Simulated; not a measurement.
# The cost of calculations on Zn9H26Se9

Zn9H26Se9 has 44 atoms, and is taken here as neutral and with spin multiplicity 1. A run at the MP2/def2-TZVP level (1020 basis functions) needed 16 s, on one NVIDIA H100 GPU and 11 threads of an AMD EPYC 7R13 (Zen 3), building on an earlier run. Every run below took under a minute.

Neighbour distances: Zn–Se 2.39 to 2.73 Å, Zn–Zn 2.65 Å, Se–H 1.48 to 1.51 Å, Zn–H 1.56 to 1.85 Å. No bond of normal length joins its 5 pieces, which come within 0.79 Å. Single points, run with an electronic-structure code. Settings: no search from other starts. Hardware for each run: one NVIDIA H100 GPU and 11 threads of an AMD EPYC 7R13 (Zen 3).
- PBE-D4 (def2-TZVP, 1020 functions; density fitting; started from an earlier run): 4.5 s; energy −37638.74456 hartree, HOMO–LUMO gap 3.51 eV
- r²SCAN-D4 (def2-TZVP, 1020 functions; density fitting; started from an earlier run; also forces): 7.0 s; energy −37644.19001 hartree, HOMO–LUMO gap 3.96 eV, dipole 2.49 D
- HF (6-31G, 538 functions; density fitting): 3.4 s; energy −37607.79268 hartree, HOMO–LUMO gap 10.84 eV
- B3LYP-D4 (6-31G, 538 functions; density fitting): 3.9 s; energy −37638.88989 hartree, HOMO–LUMO gap 4.93 eV
- PBE0-D4 (def2-TZVP, 1020 functions; density fitting; started from an earlier run): 9.0 s; energy −37639.62640 hartree, HOMO–LUMO gap 5.36 eV
- MP2 (def2-TZVP, 1020 functions; 162 frozen orbitals; started from an earlier run): 16 s; energy −37620.56822 hartree, correlation energy −6.58999 hartree

No ratio to PBE-D4/def2-TZVP is drawn for the higher levels, because of different settings or a start from an earlier run.

The MP2/def2-TZVP run was launched with `dft run in.yaml --threads 11 --pin off --events-out ev --progress --plain --max-ram 110592MiB --backend cuda --devices 0, --max-vram 75GiB`.

Times are wall-clock times, each measured once on a shared host, where other jobs can slow it. The program was a development build of December 2026, and later builds may differ in speed. The results hold for the settings shown, and need not be converged.
